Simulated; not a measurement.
# Rb2PtF6: results and run times by method

The system is a crystal of composition Rb2PtF6. A relaxation of cell and atoms at the r²SCAN+rVV10 level (9 atoms, 6×6×6 k mesh) took 54 s, on 4 threads of an Arm Neoverse V1. Every run below took under a minute.

Starting cell: 9 atoms, space group P-3m1, edges of 5.948, 5.948 and 4.809 Å, angles of 90°, 90° and 120°, 16.37 Å³ per atom. Relaxation of cell and atoms, computed with an electronic-structure code. Settings: plane waves to 500 eV with PAW; a 6×6×6 k mesh; no spin polarisation. r²SCAN+rVV10 took 54 s on 4 threads of an Arm Neoverse V1. Result: relaxed volume 15.65 Å³/atom, gap 3.23 eV.

Starting cell: 9 atoms, space group P-3m1, edges of 5.925, 5.925 and 4.766 Å, angles of 90°, 90° and 120°, 16.10 Å³ per atom. Relaxation of cell and atoms, computed with an electronic-structure code. Settings: plane waves to 420 eV with PAW; a 6×6×4 k mesh; no spin polarisation. PBEsol took 17 s on 4 threads of an Arm Neoverse V1. Result: relaxed volume 16.37 Å³/atom, gap 2.67 eV.

The r²SCAN+rVV10 run was launched with `dft run input.yaml --threads 4 --pin off --max-ram 4608MiB --backend cpu --events-out ev --progress --plain --runs-dir out`.

Times are wall-clock times, each measured once on a host shared with other jobs, which makes it rough. The program was a development build of December 2026, and later builds may differ in speed. Gaps are read on the k mesh, which can miss the band edges. Results belong to these settings; their convergence is not shown here.
